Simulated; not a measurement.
# The cost of calculations on C4H2Na

C4H2Na (SMILES C#[C][Na-][C]#C) has 7 atoms, and is taken here with a charge of −1 and with spin multiplicity 3, which need not be its ground state. A run at the PBE0/def2-TZVPD level (201 basis functions) took 3.5 min, on 2 threads of an Arm Neoverse V1. Every run below took under five minutes.

Neighbour distances: Na–C 2.35 Å, C–C 1.24 Å, C–H 1.07 Å. Single point, computed with an electronic-structure code. Settings: def2-TZVPD (201 functions); unrestricted. PBE0 took 3.5 min on 2 threads of an Arm Neoverse V1. Result: energy −315.40297 hartree.

Another geometry was used too. Neighbour distances: Na–C 2.27 Å, C–C 1.21 Å, C–H 1.07 Å. Single point, run with an electronic-structure code. Settings: def2-SVPD (114 functions); unrestricted; no search from other starts. r²SCAN-D4 took 34 s on 2 threads of an Arm Neoverse V1. Result: energy −315.33483 hartree.

The PBE0/def2-TZVPD run was launched with `dft run input.yaml --threads 2 --pin off --max-ram 4350MiB --events-out events.jsonl --progress --plain --runs-dir runs`.

Each time is the wall time of a single run on a host shared with other jobs, which makes it rough. The program was a development build of December 2026, and later builds may differ in speed. Unless noted, its times include a search for a lower state from other starts. Results belong to these settings; their convergence is not shown here.
